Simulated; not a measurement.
# C4H9O at 7 levels of theory: results, times and hardware

C4H9O (SMILES CCCC[O]) has 14 atoms, and is taken here as neutral and with spin multiplicity 2. A run at the PBE0-D4/def2-SVPD level (175 basis functions) took 5.8 s, on 8 threads of an Arm Neoverse V2. Every run below took under a minute.

Neighbour distances: C–O 1.36 Å, C–C 1.52 Å, C–H 1.09 to 1.11 Å. Single points, run with an electronic-structure code. Settings: unrestricted. Each one ran with 8 threads of an Arm Neoverse V2.

| Method | Basis | Energy (hartree) | Wall time | Notes |
| --- | --- | --- | --- | --- |
| LDA | def2-TZVPPD | −231.03872 | 4.1 s |  |
| PBE-D4 | def2-TZVPPD | −232.79103 | 8.2 s |  |
| r²SCAN-D4 | def2-TZVPPD | −232.95385 | 21 s |  |
| B3LYP-D4 | def2-TZVPPD | −233.11171 | 16 s |  |
| PBE0-D4 | def2-SVPD (175 functions) | −232.57268 | 5.8 s |  |
| ωB97M-V | def2-TZVPPD | −232.96870 | 42 s |  |
| B2PLYP | def2-TZVPPD | −232.88216 | 22 s | 5 frozen orbitals |

No ratio to PBE-D4/def2-TZVPPD is drawn for the higher levels, because of different settings or searches for a lower state.

The PBE0-D4/def2-SVPD run was launched with `dft run input.yaml --threads 8 --pin off --max-ram 22528MiB --backend cpu --events-out ev --progress --plain --runs-dir out`.

Times are wall-clock times, each measured once on a shared host, where other jobs can slow it. The times of the program are those of a development build of December 2026. Unless noted, its times include a search for a lower state from other starts. The results hold for the settings shown, and need not be converged.
